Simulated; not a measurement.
# La16O24Cl: results and run times by method

The system is a supercell of composition La16O24Cl. A run at the HSE06 level (41 atoms, 1×1×1 shifted k mesh) needed 6.6 min, on 8 threads of an Arm Neoverse V2, building on an earlier run.

Cell: 41 atoms, edges of 7.881, 7.881 and 12.376 Å, angles of 90°, 90° and 120°, 16.24 Å³ per atom. Single points with forces, computed with an electronic-structure code. Settings: a 1×1×1 shifted k mesh; spin-polarised; total moment held. Each one ran with 8 threads of an Arm Neoverse V2.

| Method | Basis | Gap (eV) | Largest force (eV/Å) | Net moment (μB) | Wall time | Notes |
| --- | --- | --- | --- | --- | --- | --- |
| LDA | PAW (an earlier set), 420 eV | 0.26 | 0.243 | 1.00 | 23 s |  |
| PBE | PAW (an earlier set), 550 eV | 0.29 | 0.021 | 1.00 | 30 s |  |
| r²SCAN | PAW (an earlier set), 500 eV | 0.41 | 0.136 | 1.00 | 44 s |  |
| HSE06 | PAW (an earlier set), 420 eV | 1.22 | 0.493 | 1.00 | 6.6 min | started from an earlier run; also populations, field gradients and analysis of states |

No ratio to PBE is drawn for r²SCAN or HSE06, since the runs differ in settings. From LDA to HSE06 the gap goes from 0.26 to 1.22 eV. At one k point in this cell, the results of HSE06 may be off.

The HSE06 run was launched with `dft run input.yaml --threads 8 --pin off --max-ram 19783MiB --backend cpu --events-out ev --progress --plain --runs-dir out`.

Each time is the wall time of a single run on a host shared with other jobs, which makes it rough. The times of the program are those of a development build of December 2026. With spin, its times can include a search for a lower state. Gaps lie between the cell's highest filled and lowest empty level on the k mesh. The 1×1×1 mesh is coarse, and a denser one would cost more. The results hold for the settings shown, and need not be converged.
